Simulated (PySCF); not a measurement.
# What PBE0 and B97-2 cost for C3H10FGaS

C3H10FGaS (SMILES C[S+](C)[GaH2-][CH2]F) has 16 atoms, and is taken here as neutral and with spin multiplicity 1. An NMR calculation at the B97-2/pcSseg-1 level (183 basis functions) took 23 s in PySCF, on 1 thread of an Arm Neoverse V1.

Neighbour distances include: Ga–S 2.51 Å, Ga–C 2.03 Å, C–S 1.81 to 1.82 Å, C–F 1.43 Å. NMR calculations, run with PySCF 2.14.0 (with in-house routines). Settings: density fitting. Each one ran with 1 thread of an Arm Neoverse V1.
- B97-2 (pcSseg-1, 183 functions): 23 s; mean C shielding 136.9 ppm, mean H shielding 28.42 ppm, HOMO–LUMO gap 7.01 eV
- PBE0 (STO-3G, 57 functions): 7.4 s; mean C shielding 190.9 ppm, mean H shielding 28.22 ppm, HOMO–LUMO gap 3.75 eV

No ratio is drawn from the two times, since the runs differ in settings.

Each time is the wall time of a single run on a host shared with other jobs, which makes it rough. The results hold for the settings shown, and need not be converged.
